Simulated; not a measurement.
# Timings for Ga2NH: PBE, BCCD and more

Ga2NH has 4 atoms, and is taken here as neutral and with spin multiplicity 3, which need not be its ground state. A run at the BCCD/6-31G level (69 basis functions) needed 1.9 min, on 1 thread of an Arm Neoverse V1. Every run below took under five minutes.

Neighbour distances: Ga–N 1.89 Å, N–H 1.02 Å. Single points, run with an electronic-structure code. Hardware for each run: 1 thread of an Arm Neoverse V1.

| Method | Basis | Energy (hartree) | Correlation energy (hartree) | Dipole (D) | Wall time | Notes |
| --- | --- | --- | --- | --- | --- | --- |
| PBE | cc-pVDZ (73 functions) | −3904.29531 | – | – | 35 s | unrestricted |
| revPBE | cc-pVDZ (73 functions) | −3904.64684 | – | – | 38 s | unrestricted |
| r²SCAN | cc-pVDZ (73 functions) | −3904.87655 | – | 1.37 | 2.1 min | unrestricted; also forces |
| HF | cc-pVDZ (73 functions) | −3901.42447 | – | – | 18 s | unrestricted |
| B3LYP | cc-pVDZ (73 functions) | −3905.03622 | – | – | 41 s | unrestricted |
| PBE0 | cc-pVDZ (73 functions) | −3904.36282 | – | 1.66 | 37 s | unrestricted; also forces |
| ωB97M-V | cc-pVDZ (73 functions) | −3904.70625 | – | 1.41 | 66 s | unrestricted; also forces |
| B2PLYP | cc-pVDZ (73 functions) | −3904.04945 | – | – | 36 s | 29 frozen orbitals; unrestricted |
| MP2 | 6-31G (69 functions) | −3900.99516 | −0.16495 | – | 25 s | 29 frozen orbitals; unrestricted |
| RPA@PBE | cc-pVDZ (73 functions) | −3901.80407 | −0.46482 | – | 40 s | 29 frozen orbitals; unrestricted |
| BCCD | 6-31G (69 functions) | −3901.01166 | −0.18312 | – | 1.9 min | 29 frozen orbitals; restricted open-shell |

No ratio to PBE/cc-pVDZ is drawn for the higher levels, because of different settings or searches for a lower state. The T1 diagnostic reaches 0.046, so coupled cluster is less dependable here than usual.

The BCCD/6-31G run was launched with `dft run in.yaml --threads 1 --pin off --events-out ev --progress --plain --max-ram 2393MiB`.

Times are wall-clock times, each measured once on a shared host, where other jobs can slow it. The times of the program are those of a development build of December 2026. Unless noted, its times include a search for a lower state from other starts. The results hold for the settings shown, and need not be converged.
